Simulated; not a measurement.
# How long does CCSD(T) take for C2H3InS?

C2H3InS has 7 atoms, and is taken here as neutral and with spin multiplicity 1. A run at the CCSD(T)/def2-TZVPP level (196 basis functions) took 1.9 min, on 2 threads of an Arm Neoverse V1. Every run below took under five minutes.

Neighbour distances include: In–S 2.49 Å, In–C 2.12 to 2.62 Å, C–S 1.77 Å, C–C 1.34 Å. Single points, computed with an electronic-structure code. Settings: core potential. Each one ran with 2 threads of an Arm Neoverse V1.

| Method | Basis | Energy (hartree) | Correlation energy (hartree) | HOMO–LUMO gap (eV) | Dipole (D) | Wall time | Notes |
| --- | --- | --- | --- | --- | --- | --- | --- |
| BLYP-D4 | def2-TZVPP (196 functions) | −666.28378 | – | 2.13 | – | 3.7 s |  |
| revPBE-D4 | def2-TZVPP (196 functions) | −666.32765 | – | 2.29 | – | 3.0 s |  |
| B97M-V | def2-TZVPP (196 functions) | −666.25577 | – | 2.49 | – | 15 s |  |
| r²SCAN-D4 | def2-TZVPP (196 functions) | −666.34890 | – | 2.64 | 2.73 | 7.5 s | also forces |
| BHLYP-D4 | def2-TZVPP (196 functions) | −666.22292 | – | 5.59 | – | 5.0 s |  |
| HSE06-D4 | def2-TZVPP (196 functions) | −666.10797 | – | 3.25 | – | 4.6 s |  |
| PBE0-D4 | def2-TZVPP (196 functions) | −666.12120 | – | 4.01 | – | 4.1 s |  |
| B2PLYP | def2-TZVPP (196 functions) | −665.93759 | – | – | – | 8.5 s | 11 frozen orbitals |
| MP2 | def2-QZVPP (356 functions) | −665.23889 | −0.99890 | – | – | 24 s | 11 frozen orbitals |
| RPA@PBE | def2-TZVPP (196 functions) | −665.37391 | −1.20735 | – | – | 8.0 s | 11 frozen orbitals |
| CCSD(T) | def2-TZVPP (196 functions) | −665.05631 | −0.83219 | – | – | 1.9 min | 11 frozen orbitals |

At the same numerical settings on the same kind of machine, B2PLYP/def2-TZVPP took about 2.3 times as long as BLYP-D4/def2-TZVPP, RPA@PBE/def2-TZVPP about 2.2 times and CCSD(T)/def2-TZVPP about 31 times. No ratio to BLYP-D4/def2-TZVPP is drawn for r²SCAN-D4/def2-TZVPP or MP2/def2-QZVPP, since the runs differ in settings.

The CCSD(T)/def2-TZVPP run was launched with `dft run in.yaml --threads 2 --pin off --events-out ev --progress --plain --max-ram 4352MiB`.

Each time is the wall time of a single run on a shared host, where other jobs can slow it. The times of the program are those of a development build of December 2026. Unless noted, its times include a search for a lower state from other starts. The results hold for the settings shown, and need not be converged.
